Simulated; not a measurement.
# Timings for LiCuSi2H4: HF and r²SCAN

LiCuSi2H4 has 8 atoms, and is taken here as neutral and with spin multiplicity 1. A run at the r²SCAN-D4/def2-SVP level (96 basis functions) needed 2.5 s, on 2 threads of an Arm Neoverse V2. Every run below took under ten seconds.

Neighbour distances include: Cu–Si 2.76 to 2.79 Å, Li–Cu 2.58 Å, Si–Si 2.25 Å, Li–Si 2.59 Å. Single points, computed with an electronic-structure code. Each run used 2 threads of an Arm Neoverse V2.
- r²SCAN-D4 (def2-SVP, 96 functions; no search from other starts): 2.5 s; energy −2228.73919 hartree
- HF (STO-3G, 45 functions): 1.2 s; energy −2201.01729 hartree

No cost ratio is given, since the runs differ in settings.

The r²SCAN-D4/def2-SVP run was launched with `dft run input.yaml --threads 2 --pin off --max-ram 4350MiB --events-out events.jsonl --progress --plain --runs-dir runs`.

Times are wall-clock times, each measured once on a host shared with other jobs, which makes it rough. The times of the program are those of a development build of December 2026. Unless noted, its times include a search for a lower state from other starts. Results belong to these settings; their convergence is not shown here.
